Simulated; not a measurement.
# CH7FSi2 at 2 levels of theory: results, times and hardware

CH7FSi2 (SMILES F[SiH2]C[SiH3]) has 11 atoms, and is taken here as neutral and with spin multiplicity 3, which need not be its ground state. A run at the PBE0/def2-TZVPD level (226 basis functions) finished in 2.7 min, on 1 thread of an AMD EPYC (Zen 3). Every run below took under five minutes.

Neighbour distances: Si–F 1.62 Å, Si–C 1.87 to 1.89 Å, Si–H 1.49 Å, C–H 1.10 Å. Single point, run with an electronic-structure code. Settings: def2-TZVPD (226 functions); unrestricted. PBE0 took 2.7 min on 1 thread of an AMD EPYC (Zen 3). Result: energy −720.63412 hartree.

Another geometry was used too. Neighbour distances: Si–F 1.61 Å, Si–C 1.89 to 1.90 Å, Si–H 1.46 to 1.47 Å, C–H 1.09 Å. Single point, run with an electronic-structure code. Settings: def2-SVP (99 functions); unrestricted; no search from other starts. r²SCAN-D4 took 19 s on 1 thread of an AMD EPYC (Zen 3). Result: energy −720.51932 hartree.

The PBE0/def2-TZVPD run was launched with `dft run input.yaml --threads 1 --pin off --max-ram 2610MiB --events-out events.jsonl --progress --plain --runs-dir runs`.

Each time is the wall time of a single run on a host shared with other jobs, which makes it rough. The times of the program are those of a development build of December 2026. Unless noted, its times include a search for a lower state from other starts. Results belong to these settings; their convergence is not shown here.
